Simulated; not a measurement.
# What HF and PBE0 cost for GaPH3Cl3

GaPH3Cl3 has 8 atoms, and is taken here as neutral and with spin multiplicity 1. A geometry optimisation at the PBE0-D4/def2-SVP level (119 basis functions) finished in 22 s, on 4 threads of an Arm Neoverse V1. Every run below took under a minute.

Neighbour distances at the start: Ga–Cl 2.14 Å, Ga–P 2.29 Å, Cl–H 1.33 Å, P–H 1.43 Å. No bond of normal length joins GaPH2Cl2 and HCl, which come within 2.62 Å. Geometry optimisation, computed with an electronic-structure code. Settings: def2-SVP (119 functions). PBE0-D4 took 22 s on 4 threads of an Arm Neoverse V1. Result: energy −3647.13405 hartree, dipole 3.26 D.

Neighbour distances at the start: Ga–Cl 2.15 Å, Ga–P 2.30 Å, Cl–H 1.32 Å, P–H 1.41 Å. No bond of normal length joins GaPH2Cl2 and HCl, which come within 2.63 Å. Geometry optimisation, run with an electronic-structure code. Settings: def2-SVP (119 functions). HF took 23 s on 2 threads of an Arm Neoverse V2. Result: energy −3643.58920 hartree, dipole 3.30 D.

The PBE0-D4 run was launched with `dft run input.yaml --threads 4 --pin off --max-ram 5120MiB --backend cpu --events-out ev --progress --plain --runs-dir out`.

Times are wall-clock times, each measured once on a host shared with other jobs, which makes it rough. The times of the program are those of a development build of December 2026. Unless noted, its times include a search for a lower state from other starts. The results hold for the settings shown, and need not be converged.
